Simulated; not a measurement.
# The cost of calculations on C15H12N2S3

C15H12N2S3 (SMILES CN(C)c1ccc(-c2ccc(-c3ccc(C#N)s3)s2)s1) has 32 atoms, and is taken here as neutral and with spin multiplicity 1. A run at the PBE0-D4/def2-TZVP level (710 basis functions) finished in 5.5 s, on one NVIDIA H100 GPU and 2 threads of an AMD EPYC 7R13 (Zen 3), building on an earlier run. Every run below took under ten seconds.

Neighbour distances: C–S 1.74 to 1.76 Å, C–N 1.17 to 1.45 Å, C–C 1.39 to 1.44 Å, C–H 1.09 to 1.11 Å. Single points, run with an electronic-structure code. Settings: def2-TZVP (710 functions); no search from other starts; density fitting; started from an earlier run. Each run used one NVIDIA H100 GPU and 2 threads of an AMD EPYC 7R13 (Zen 3).
- PBE-D4: 4.9 s; energy −1881.84124 hartree, HOMO–LUMO gap 1.70 eV
- r²SCAN-D4 (also forces): 7.5 s; energy −1882.70390 hartree, HOMO–LUMO gap 1.84 eV, dipole 11.61 D
- PBE0-D4: 5.5 s; energy −1881.96329 hartree, HOMO–LUMO gap 3.01 eV

No ratio to PBE-D4 is drawn for r²SCAN-D4 or PBE0-D4, because of different settings or a start from an earlier run.

The PBE0-D4 run was launched with `dft run in.yaml --threads 2 --pin off --events-out ev --progress --plain --max-ram 32768MiB --backend cuda --devices 0, --max-vram 18GiB`.

Each time is the wall time of a single run on a shared host, where other jobs can slow it. Other jobs may have used the GPU too. The program was a development build of December 2026, and later builds may differ in speed. Results belong to these settings; their convergence is not shown here.
